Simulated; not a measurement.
# EuFe2As2: results and run times by method

The system is a periodic cell of composition EuFe2As2. A run at the r²SCAN level (5 atoms, 9×9×9 k mesh) finished in 6.0 min, on 2 threads of an Arm Neoverse V1.

Cell: 5 atoms, edges of 6.638, 6.627 and 3.908 Å, angles of 73°, 72.7° and 34.3°, 18.41 Å³ per atom. Single points with forces, stress, populations and field gradients, run with an electronic-structure code. Settings: a 9×9×9 k mesh; spin-polarised. Each run used 2 threads of an Arm Neoverse V1.

| Method | Basis | Gap (eV) | Pressure (GPa) | Largest force (eV/Å) | Net moment (μB) | Wall time | Notes |
| --- | --- | --- | --- | --- | --- | --- | --- |
| LDA+U | PAW, 420 eV | none | −8.9 | 0.277 | 6.96 | 3.1 min | U = 6 eV on Eu |
| r²SCAN | PAW, 500 eV | none | 5.5 | 2.523 | 11.85 | 6.0 min |  |

No cost ratio is given, since the runs differ in settings.

The r²SCAN run was launched with `dft run input.yaml --threads 2 --pin off --max-ram 5120MiB --backend cpu --events-out ev --progress --plain --runs-dir out`.

Times are wall-clock times, each measured once on a host shared with other jobs, which makes it rough. The program was a development build of December 2026, and later builds may differ in speed. With spin, its times can include a search for a lower state. Results belong to these settings; their convergence is not shown here.
